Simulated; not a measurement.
Na3Ag at 3 levels of theory: results, times and hardware

The system is a crystal of composition Na3Ag. A run at the HSE06 level (4 atoms, 6×6×6 k mesh) needed 7.6 min, on 2 threads of an Arm Neoverse V1. Every run below took under ten minutes.

Cell: 4 atoms, space group Fm-3m, edges of 5.354 Å, angles of 60°, 27.13 Å³ per atom. Single points with forces, stress, DOS and populations, run with an electronic-structure code. Settings: plane waves to 420 eV with PAW; no spin polarisation.

Method  k mesh    Gap (eV)  Pressure (GPa)  Wall time  Hardware                    Notes
PBE     10×10×10  none      0.0             42 s       1 thread, Arm Neoverse V1   also bands on a path, Bader charges and fields on a grid
HSE06   6×6×6     none      0.3             7.6 min    2 threads, Arm Neoverse V1  also bands on a path
PBE0    6×6×6     none      0.3             3.4 min    2 threads, Arm Neoverse V1

No ratio to PBE is drawn for HSE06 or PBE0, since the runs differ in hardware and settings.

The HSE06 run was launched with:
    dft run input.yaml --threads 2 --pin off --max-ram 5120MiB --backend cpu --events-out ev --progress --plain --runs-dir out

Times are wall-clock times, each measured once on a shared host, where other jobs can slow it. The program was a development build of December 2026, and later builds may differ in speed. Results belong to these settings; their convergence is not shown here.
